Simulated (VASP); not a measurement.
# SiO2: results and run times by method

The system is a crystal of composition SiO2 with a charge of −1 per cell. A run at the r²SCAN level (12 atoms, 5×5×4 k mesh) needed 13 min in VASP, with 1 MPI rank on an Intel Xeon Platinum 8259CL (Cascade Lake).

Cell: 12 atoms, space group P4_12_12, edges of 4.993, 4.993 and 6.934 Å, angles of 90°, 14.40 Å³ per atom. Single point with forces, stress and field gradients, run with VASP 6.6.1. Settings: plane waves to 520 eV with PAW (O, Si); a 5×5×4 k mesh; no spin polarisation. r²SCAN took 13 min with 1 MPI rank on an Intel Xeon Platinum 8259CL (Cascade Lake). Result: no gap, largest force 0.132 eV/Å.

The time of r²SCAN includes a first step with PBE, which took 2.9 min.

Another cell: 12 atoms, space group P4_12_12, edges of 4.951, 4.951 and 6.883 Å, angles of 90°, 14.06 Å³ per atom. Single point with forces and stress, computed with VASP 6.6.1. Settings: plane waves to 600 eV with PAW (O, Si); a 4×4×4 k mesh; no spin polarisation. LDA took 2.0 min with 1 MPI rank on an Intel Xeon. Result: no gap, largest force 0.182 eV/Å.

Each step of the r²SCAN run was launched with `mpirun -np 1 vasp_std > vasp.out`.

Each time is the wall time of a single run on a host shared with other jobs, which makes it rough. The results hold for the settings shown, and need not be converged.
